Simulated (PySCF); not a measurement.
How long does B3LYP take for C11H8BrF?

C11H8BrF (SMILES FCc1ccc(Br)c2ccccc12) has 21 atoms, and is taken here as neutral and with spin multiplicity 1. A run at the B3LYP/def2-SVP level (240 basis functions) took 27 s in PySCF, on 1 thread of an Arm Neoverse V2. Every run below took under a minute.

Neighbour distances: C–Br 1.91 Å, C–F 1.37 Å, C–C 1.37 to 1.50 Å, C–H 1.08 to 1.10 Å. NMR calculation, run with PySCF 2.14.0 (with in-house routines). Settings: 6-31G* (216 functions); density fitting. mPW1PW91 took 45 s on 1 thread of an Arm Neoverse V2. Result: mean C shielding 76.2 ppm, mean H shielding 24.96 ppm, HOMO–LUMO gap 4.96 eV.

The geometry is the same as above. Single point, run with PySCF 2.14.0 (with in-house routines). Settings: def2-SVP (240 functions); density fitting. B3LYP took 27 s on 1 thread of an Arm Neoverse V2. Result: energy −3097.32101 hartree, HOMO–LUMO gap 4.55 eV, dipole 1.93 D.

Each time is the wall time of a single run on a shared host, where other jobs can slow it. Results belong to these settings; their convergence is not shown here.
